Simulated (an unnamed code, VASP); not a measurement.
# PbSe at 9 levels of theory: results, times and hardware

The system is a crystal of composition PbSe. A run at the G₀W₀@PBE level (2 atoms, 4×4×4 k mesh) needed 52 s in the unnamed code, on one NVIDIA H100 GPU and 2 threads of an AMD EPYC 7R13 (Zen 3).

Cell: 2 atoms, space group F-43m, edges of 4.841 Å, angles of 60°, 40.11 Å³ per atom. Single points, computed with the unnamed code. Settings: no spin polarisation.

| Method | Basis | k mesh | Gap (eV) | Pressure (GPa) | Wall time | Hardware | Notes |
| --- | --- | --- | --- | --- | --- | --- | --- |
| PBE | PAW, 420 eV | 6×6×6 | 0.75 | 0.8 | 3.9 s | 2 threads, Arm Neoverse V1 | also forces, stress and bands on a path |
| r²SCAN | PAW, 500 eV | 6×6×6 | 0.93 | 0.0 | 4.6 s | 2 threads, Arm Neoverse V1 | also forces, stress and bands on a path |
| HF | PAW, 420 eV | 4×4×4 | 5.32 | 3.5 | 63 s | 2 threads, Arm Neoverse V1 | also forces, stress and bands on a path |
| HSE06 | PAW, 420 eV | 4×4×4 | 1.06 | 0.1 | 70 s | 1 × NVIDIA H100 + 2 threads, AMD EPYC 7R13 (Zen 3) | also forces, stress and bands on a path |
| PBE0 | PAW, 420 eV | 4×4×4 | 1.68 | 0.1 | 52 s | 2 threads, Arm Neoverse V1 | also forces, stress, bands on a path and fields on a grid |
| G₀W₀@HSE06 | PAW, 420 eV | 4×4×4 | 1.32 | – | 88 s | 1 × NVIDIA H100 + 2 threads, AMD EPYC 7R13 (Zen 3) | 439 empty bands; screening to 180 eV; contour deformation |
| G₀W₀@PBE | PAW, 420 eV | 4×4×4 | 1.17 | – | 52 s | 1 × NVIDIA H100 + 2 threads, AMD EPYC 7R13 (Zen 3) | 853 empty bands; screening to 260 eV; contour deformation |
| G₀W₀@PBE0 | PAW, 420 eV | 4×4×4 | 1.50 | – | 96 s | 1 × NVIDIA H100 + 2 threads, AMD EPYC 7R13 (Zen 3) | 439 empty bands; screening to 180 eV; contour deformation |

No ratio to PBE is drawn for the higher levels, since the runs differ in hardware or settings. The 1.32 eV of G₀W₀@HSE06 is a quasiparticle gap; its starting point has 1.06 eV. A busy host probably lengthened the runs of G₀W₀@HSE06 and G₀W₀@PBE0.

The cell is the same as above. Single points, computed with VASP 6.6.1. Settings: a 4×4×4 k mesh; no spin polarisation.

| Method | Basis | Gap (eV) | Pressure (GPa) | Hardware | Notes |
| --- | --- | --- | --- | --- | --- |
| PBE | PAW (Pb_d, Se), 520 eV | 0.62 | 0.7 | 1 MPI rank, AMD EPYC 7R43 (Zen 3) |  |
| r²SCAN | PAW (Pb_d, Se), 520 eV | 0.80 | −0.1 | 1 MPI rank, AMD EPYC 7R43 (Zen 3) |  |
| HF | PAW (Pb_d, Se), 520 eV | 5.49 | 3.0 | 1 MPI rank, Intel Xeon Platinum 8259CL (Cascade Lake) |  |
| HSE06 | PAW (Pb_d, Se), 520 eV | 1.07 | 0.0 | 1 MPI rank, AMD EPYC 7R43 (Zen 3) |  |
| G₀W₀@PBE | PAW (Pb_d_GW, Se_GW), 500 eV | 0.96 | – | 1 MPI rank, Intel Xeon Platinum 8488C (Sapphire Rapids) | 312 bands; screening to 140 eV; PRECFOCK = Fast |

The gap is 0.45 eV wider with HSE06 than with PBE. The 0.96 eV of G₀W₀@PBE is a quasiparticle gap; its starting point has 0.62 eV.

The starting cell is the same as above. Relaxation of cell and atoms, run with the unnamed code. Further output: fields on a grid. Settings: plane waves to 420 eV with PAW; a 4×4×4 k mesh; no spin polarisation. HSE06 took 54 s on 2 threads of an Arm Neoverse V1. Result: relaxed volume 40.27 Å³/atom, gap 1.07 eV.

Starting cell: 2 atoms, space group F-43m, edges of 4.877 Å, angles of 60°, 41.02 Å³ per atom. Relaxations of cell and atoms, run with VASP 6.6.1. Settings: plane waves to 600 eV with PAW (Pb_d, Se); a 6×6×6 k mesh; no spin polarisation. Hardware for each run: 1 MPI rank on an AMD EPYC 9R45 (Zen 5).

| Method | Relaxed volume (Å³/atom) | Gap (eV) |
| --- | --- | --- |
| PBEsol | 39.06 | 0.62 |
| r²SCAN | 40.14 | 0.93 |

The cell relaxes to 40.14 Å³ per atom with r²SCAN, against 39.06 with PBEsol.

Each step of the r²SCAN (VASP, relaxation) run was launched with `mpirun -np 1 vasp_std > vasp.out`.

Times are wall-clock times, each measured once on a host shared with other jobs, which makes it rough. Other jobs may have used the GPU too. The unnamed code was a development build of December 2026, and later builds may differ in speed. Gaps are read on the k mesh, which can miss the band edges. The results hold for the settings shown, and need not be converged.
